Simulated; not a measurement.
# What PBE0 and CCSD(T) cost for InSiH2OF

InSiH2OF (SMILES O[SiH](F)[In]) has 6 atoms, and is taken here as neutral and with spin multiplicity 1. A run at the CCSD(T)/def2-TZVP level (161 basis functions) needed 15 s, on 2 threads of an Intel Xeon 6975P-C (Granite Rapids). Every run below took under a minute.

Neighbour distances include: In–Si 2.80 Å, Si–F 1.65 Å, Si–O 1.68 Å, Si–H 1.50 Å. Single points, computed with an electronic-structure code. Settings: core potential. Each one ran with 2 threads of an Intel Xeon 6975P-C (Granite Rapids).

| Method | Basis | Energy (hartree) | Correlation energy (hartree) | HOMO–LUMO gap (eV) | Dipole (D) | Wall time | Notes |
| --- | --- | --- | --- | --- | --- | --- | --- |
| PBE0 | def2-TZVPD (197 functions) | −655.80034 | – | 3.14 | 3.38 | 3.3 s | also forces |
| CCSD(T) | def2-TZVP (161 functions) | −654.71653 | −0.90295 | – | – | 15 s | 11 frozen orbitals |

No cost ratio is given, since the runs differ in settings.

The CCSD(T)/def2-TZVP run was launched with `dft run input.yaml --threads 2 --pin off --max-ram 4350MiB --events-out events.jsonl --progress --plain --runs-dir runs`.

Each time is the wall time of a single run on a shared host, where other jobs can slow it. The program was a development build of December 2026, and later builds may differ in speed. Unless noted, its times include a search for a lower state from other starts. The results hold for the settings shown, and need not be converged.
